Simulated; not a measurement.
# What PBE and CCSD(T) cost for HfSi

HfSi has 2 atoms, and is taken here with a charge of +1 and with spin multiplicity 6, which need not be its ground state. A run at the CCSD(T)/def2-QZVPP level (151 basis functions) needed 15 s, on one NVIDIA H100 GPU and 2 threads of an AMD EPYC 7R13 (Zen 3).

Neighbour distances: Hf–Si 2.52 Å. The geometry need not be a minimum. Single points, run with an electronic-structure code. Settings: core potential.

| Method | Basis | Energy (hartree) | Correlation energy (hartree) | Wall time | Hardware | Notes |
| --- | --- | --- | --- | --- | --- | --- |
| LDA | def2-SVP (50 functions) | −335.66892 | – | 3.4 s | 1 thread, AMD EPYC 7R13 (Zen 3) | unrestricted |
| PBE | def2-SVP (50 functions) | −336.83349 | – | 8.0 s | 1 thread, AMD EPYC 7R13 (Zen 3) | unrestricted |
| r²SCAN | def2-SVP (50 functions) | −336.95846 | – | 13 s | 1 thread, AMD EPYC 7R13 (Zen 3) | unrestricted |
| HF | def2-SVP (50 functions) | −335.94788 | – | 1.9 s | 1 thread, AMD EPYC 7R13 (Zen 3) | unrestricted |
| B3LYP | def2-SVP (50 functions) | −336.98675 | – | 2.2 s | 1 thread, AMD EPYC 7R13 (Zen 3) | unrestricted |
| PBE0 | def2-SVP (50 functions) | −336.82556 | – | 2.7 s | 1 thread, AMD EPYC 7R13 (Zen 3) | unrestricted |
| ωB97M-V | def2-SVP (50 functions) | −336.84843 | – | 13 s | 1 thread, AMD EPYC 7R13 (Zen 3) | unrestricted |
| B2PLYP | def2-SVP (50 functions) | −336.65585 | – | 2.6 s | 1 thread, AMD EPYC 7R13 (Zen 3) | 9 frozen orbitals; unrestricted |
| RPA@PBE | def2-SVP (50 functions) | −336.13156 | −0.20685 | 13 s | 1 thread, AMD EPYC 7R13 (Zen 3) | 9 frozen orbitals; unrestricted |
| MRCISD+Q(7,7) | def2-SVP (50 functions) | −336.05274 | – | 12 s | 1 thread, AMD EPYC 7R13 (Zen 3) | frozen core; restricted open-shell |
| CCSD(T) | def2-SVP (50 functions) | −336.05498 | −0.10710 | 8.5 s | 1 thread, AMD EPYC 7R13 (Zen 3) | 9 frozen orbitals; unrestricted |
| CCSD(T) | def2-QZVPP (151 functions) | −336.20531 | −0.13310 | 15 s | 1 × NVIDIA H100 + 2 threads, AMD EPYC 7R13 (Zen 3) | 9 frozen orbitals; unrestricted |
| CCSDT(Q) | def2-SVP (50 functions) | −336.05667 | −0.10879 | 20 s | 1 thread, AMD EPYC 7R13 (Zen 3) | 9 frozen orbitals; unrestricted |
| CCSDTQ | def2-SVP (50 functions) | −336.05425 | −0.10987 | 27 s | 1 × NVIDIA H100 + 2 threads, AMD EPYC 7R13 (Zen 3) | 9 frozen orbitals; restricted open-shell |

No ratio to PBE/def2-SVP is drawn for the higher levels, because of different hardware or settings or searches for a lower state. CCSDT(Q)/def2-SVP lies 1.69 millihartree below CCSD(T)/def2-SVP.

Another geometry was used too. Neighbour distances: Hf–Si 2.51 Å. Single points, computed with an electronic-structure code. Settings: def2-SVP (50 functions); core potential. Hardware for each run: 1 thread of an Arm Neoverse V2.

| Method | Energy (hartree) | Correlation energy (hartree) | Wall time | Notes |
| --- | --- | --- | --- | --- |
| PBE | −336.83345 | – | 10 s | unrestricted |
| MP2 | −336.02720 | −0.08285 | 3.1 s | 9 frozen orbitals; restricted open-shell |

No ratio is drawn from the two times, since the runs differ in settings.

The CCSD(T)/def2-QZVPP run was launched with `dft run in.yaml --threads 2 --pin off --events-out ev --progress --plain --max-ram 16896MiB --backend cuda --devices 0, --max-vram 18GiB`.

Times are wall-clock times, each measured once on a host shared with other jobs, which makes it rough. Other jobs may have used the GPU too. The program was a development build of December 2026, and later builds may differ in speed. Unless noted, its times include a search for a lower state from other starts. Results belong to these settings; their convergence is not shown here.
